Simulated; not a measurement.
# C4H8GeSSi at 2 levels of theory: results, times and hardware

C4H8GeSSi (SMILES S[Si]1([GeH3])C=CC=C1) has 15 atoms, and is taken here as neutral and with spin multiplicity 3, which need not be its ground state. A run at the PBE0/def2-SVPD level (233 basis functions) finished in 77 s, on 2 threads of an AMD EPYC (Zen 3). Every run below took under five minutes.

Neighbour distances include: Ge–Si 2.38 Å, Si–S 2.16 Å, Si–C 1.87 Å, C–C 1.36 to 1.48 Å. Single point, computed with an electronic-structure code. Settings: def2-SVPD (233 functions); unrestricted. PBE0 took 77 s on 2 threads of an AMD EPYC (Zen 3). Result: energy −2920.54808 hartree.

Another geometry was used too. Neighbour distances include: Ge–Si 2.34 Å, Si–S 2.16 Å, Si–C 1.89 Å, C–C 1.34 to 1.45 Å. Single point, computed with an electronic-structure code. Settings: def2-SVP (164 functions); unrestricted; no search from other starts. r²SCAN-D4 took 23 s on 2 threads of an AMD EPYC (Zen 3). Result: energy −2921.09415 hartree.

The PBE0/def2-SVPD run was launched with `dft run input.yaml --threads 2 --pin off --max-ram 5220MiB --events-out events.jsonl --progress --plain --runs-dir runs`.

Each time is the wall time of a single run on a host shared with other jobs, which makes it rough. The program was a development build of December 2026, and later builds may differ in speed. Unless noted, its times include a search for a lower state from other starts. The results hold for the settings shown, and need not be converged.
